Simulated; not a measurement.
# Timings for Ni2Si: PBE, PBE-QIDH and more

Ni2Si has 3 atoms, and is taken here with a charge of +1 and with spin multiplicity 2. A run at the PBE-QIDH/def2-TZVP level (127 basis functions) needed 94 s, on 4 threads of an Arm Neoverse V2, building on an earlier run.

Neighbour distances: Ni–Si 2.00 to 2.15 Å. Single points, run with an electronic-structure code. Settings: def2-TZVP (127 functions); unrestricted; no search from other starts; started from an earlier run. Each run used 4 threads of an Arm Neoverse V2.

| Method | Energy (hartree) | Wall time | Notes |
| --- | --- | --- | --- |
| PBE-D4 | −3305.29440 | 90 s | also forces |
| r²SCAN-D4 | −3305.81774 | 36 s |  |
| CAM-B3LYP-D4 | −3306.03869 | 81 s |  |
| PBE0-D4 | −3305.25619 | 34 s |  |
| PBE-QIDH | −3304.78297 | 94 s | 15 frozen orbitals |

No ratio to PBE-D4 is drawn for the higher levels, since the runs differ in settings. ⟨S²⟩ of the unrestricted determinant reaches 1.78, against 0.75 for a pure spin state.

The PBE-QIDH run was launched with `dft run in.yaml --threads 4 --pin off --events-out ev --progress --plain --max-ram 3916MiB`.

Each time is the wall time of a single run on a shared host, where other jobs can slow it. The times of the program are those of a development build of December 2026. Results belong to these settings; their convergence is not shown here.
